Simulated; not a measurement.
# How long does r²SCAN take for CH6AlClGe?

CH6AlClGe has 10 atoms, and is taken here as neutral and with spin multiplicity 1. A run at the r²SCAN-D4/def2-SVP level (112 basis functions) needed 1.2 s, on 2 threads of an Intel Xeon 6975P-C (Granite Rapids). Every run below took under ten seconds.

Neighbour distances include: Ge–Cl 2.71 Å, Al–Ge 2.59 Å, Ge–C 2.01 Å, Al–Cl 2.07 Å. Single points, run with an electronic-structure code. Hardware for each run: 2 threads of an Intel Xeon 6975P-C (Granite Rapids).
- r²SCAN-D4 (def2-SVP, 112 functions; no search from other starts): 1.2 s; energy −2820.77990 hartree, HOMO–LUMO gap 3.48 eV
- HF (STO-3G, 47 functions): 0.20 s; energy −2786.30336 hartree

No ratio is drawn from the two times, since the runs differ in settings.

The r²SCAN-D4/def2-SVP run was launched with `dft run input.yaml --threads 2 --pin off --max-ram 4350MiB --events-out events.jsonl --progress --plain --runs-dir runs`.

Each time is the wall time of a single run on a host shared with other jobs, which makes it rough. The times of the program are those of a development build of December 2026. Unless noted, its times include a search for a lower state from other starts. Results belong to these settings; their convergence is not shown here.
